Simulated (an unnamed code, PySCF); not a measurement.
# The cost of calculations on C6H5N

C6H5N (SMILES CC#CC=CC#N) has 12 atoms, and is taken here as neutral and with spin multiplicity 1. A run at the CCSD(T)/def2-SVP level (123 basis functions) needed 25 s in the unnamed code, on 2 threads of an Intel Xeon at 2.7 GHz.

Neighbour distances: C–N 1.17 Å, C–C 1.22 to 1.45 Å, C–H 1.09 to 1.10 Å. Single points, run with the unnamed code. Each run used 2 threads of an Intel Xeon at 2.7 GHz.

| Method | Basis | Energy (hartree) | Correlation energy (hartree) | Wall time | Notes |
| --- | --- | --- | --- | --- | --- |
| MP2 | def2-TZVPP (287 functions) | −285.70844 | −1.12282 | 11 s | 7 frozen orbitals |
| CCSD(T) | def2-SVP (123 functions) | −285.27733 | −1.01074 | 25 s | 7 frozen orbitals |

No ratio is drawn from the two times, since the runs differ in settings.

Another geometry was used too. Neighbour distances: C–N 1.16 Å, C–C 1.22 to 1.45 Å, C–H 1.09 to 1.10 Å. TDDFT calculation with polarisability, run with PySCF 2.14.0 (with in-house routines). Settings: def2-SVPD (180 functions); density fitting; B3LYP (6 singlets). Result: lowest singlet excitation 4.36 eV, HOMO–LUMO gap 4.79 eV.

Another geometry was used too. Neighbour distances: C–N 1.15 Å, C–C 1.21 to 1.44 Å, C–H 1.08 to 1.09 Å. Single point, computed with the unnamed code. Settings: def2-SVP (123 functions); no search from other starts. r²SCAN-D4 took 2.3 s on 2 threads of an Intel Xeon at 2.7 GHz. Result: energy −285.91435 hartree.

The CCSD(T)/def2-SVP run was launched with `dft run input.yaml --threads 2 --pin off --max-ram 4350MiB --events-out events.jsonl --progress --plain --runs-dir runs`.

Times are wall-clock times, each measured once on a host shared with other jobs, which makes it rough. The unnamed code was a development build of December 2026, and later builds may differ in speed. Unless noted, its times include a search for a lower state from other starts. The results hold for the settings shown, and need not be converged.
